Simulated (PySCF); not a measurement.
Timings for C5H6FNOS: KT3 and PBE0

C5H6FNOS (SMILES CS(=O)C(=CF)CC#N) has 15 atoms, and is taken here as neutral and with spin multiplicity 1. An NMR calculation at the PBE0/pcSseg-1 level (190 basis functions) finished in 28 s in PySCF, on 1 thread of an Arm Neoverse V1. Every run below took under a minute.

Neighbour distances include: S–O 1.46 Å, C–S 1.84 to 1.85 Å, C–F 1.34 Å, C–N 1.14 Å. NMR calculations, run with PySCF 2.14.0 (with in-house routines). Settings: density fitting. Each run used 1 thread of an Arm Neoverse V1.

Method  Basis                     Mean C shielding (ppm)  Mean H shielding (ppm)  HOMO–LUMO gap (eV)  Wall time  Notes
KT3     6-31G (97 functions)      114.5                   29.41                   4.22                8.3 s      continuum solvent, cyclohexane
PBE0    pcSseg-1 (190 functions)  91.2                    27.86                   6.44                28 s       continuum solvent, benzene

No cost ratio is given, since the runs differ in settings.

Each time is the wall time of a single run on a host shared with other jobs, which makes it rough. The results hold for the settings shown, and need not be converged.
